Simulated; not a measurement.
# Timings for AlPH4: PBE, CCSDT(Q) and more

AlPH4 has 6 atoms, and is taken here with a charge of +1 and with spin multiplicity 2. A run at the CCSDT(Q)/cc-pVTZ level (124 basis functions) finished in 50 s, on one NVIDIA H100 GPU and 2 threads of an AMD EPYC 7R13 (Zen 3). Every run below took under a minute.

Neighbour distances: Al–P 2.32 Å, P–H 1.42 Å, Al–H 1.59 Å. Single points, computed with an electronic-structure code. Settings: cc-pVTZ (124 functions); unrestricted.

| Method | Energy (hartree) | Correlation energy (hartree) | Wall time | Hardware | Notes |
| --- | --- | --- | --- | --- | --- |
| PBE | −585.54342 | – | 5.5 s | 1 × NVIDIA H100 + 2 threads, AMD EPYC 7R13 (Zen 3) |  |
| r²SCAN | −585.79345 | – | 6.0 s | 1 × NVIDIA H100 + 2 threads, AMD EPYC 7R13 (Zen 3) | also forces |
| HF | −584.69104 | – | 1.6 s | 1 thread, AMD EPYC 7R13 (Zen 3) |  |
| B3LYP | −585.89618 | – | 3.1 s | 1 × NVIDIA H100 + 2 threads, AMD EPYC 7R13 (Zen 3) |  |
| r²SCAN0 | −585.78435 | – | 1.6 s | 1 × NVIDIA H100 + 2 threads, AMD EPYC 7R13 (Zen 3) |  |
| ωB97M-V | −585.79249 | – | 7.0 s | 1 × NVIDIA H100 + 2 threads, AMD EPYC 7R13 (Zen 3) | also forces |
| B2PLYP | −585.60225 | – | 3.1 s | 1 × NVIDIA H100 + 2 threads, AMD EPYC 7R13 (Zen 3) | 10 frozen orbitals |
| RPA@PBE | −585.10996 | −0.45445 | 2.1 s | 1 × NVIDIA H100 + 2 threads, AMD EPYC 7R13 (Zen 3) | 10 frozen orbitals |
| CCSD(T) | −584.94731 | −0.25626 | 5.5 s | 1 × NVIDIA H100 + 2 threads, AMD EPYC 7R13 (Zen 3) | 10 frozen orbitals; also forces |
| CCSDT(Q) | −584.94909 | −0.25803 | 50 s | 1 × NVIDIA H100 + 2 threads, AMD EPYC 7R13 (Zen 3) | 10 frozen orbitals |

No ratio to PBE is drawn for the higher levels, because of different settings or searches for a lower state. CCSDT(Q) lies 1.78 millihartree below CCSD(T).

The CCSDT(Q) run was launched with `dft run in.yaml --threads 2 --pin off --events-out ev --progress --plain --max-ram 15360MiB --backend cuda --devices 0, --max-vram 18GiB`.

Each time is the wall time of a single run on a host shared with other jobs, which makes it rough. Other jobs may have used the GPU too. The program was a development build of December 2026, and later builds may differ in speed. Unless noted, its times include a search for a lower state from other starts. Results belong to these settings; their convergence is not shown here.
